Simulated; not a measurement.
# Timings for Re3Pt: PBE and r²SCAN

The system is a crystal of composition Re3Pt. A relaxation of cell and atoms at the r²SCAN level (8 atoms, 12×12×8 k mesh) took 5.5 min, on 1 thread of an Intel Xeon Platinum 8488C (Sapphire Rapids). Every run below took under ten minutes.

Starting cell: 8 atoms, space group P6_3/mmc, edges of 5.564, 5.564 and 4.413 Å, angles of 90°, 90° and 120°, 14.79 Å³ per atom. Relaxations of cell and atoms, computed with an electronic-structure code. Settings: no spin polarisation.
- PBE (plane waves to 420 eV with PAW; 6×6×4 mesh): 68 s on 1 thread of an Intel Xeon Platinum 8259CL (Cascade Lake); relaxed volume 14.96 Å³/atom, no gap
- r²SCAN (plane waves to 500 eV with PAW; 12×12×8 mesh): 5.5 min on 1 thread of an Intel Xeon Platinum 8488C (Sapphire Rapids); relaxed volume 14.67 Å³/atom, no gap

No ratio is drawn from the two times, since the runs differ in hardware and settings.

The r²SCAN run was launched with `dft run input.yaml --threads 1 --pin off --max-ram 2560MiB --backend cpu --events-out ev --progress --plain --runs-dir out`.

Each time is the wall time of a single run on a host shared with other jobs, which makes it rough. The program was a development build of December 2026, and later builds may differ in speed. Results belong to these settings; their convergence is not shown here.
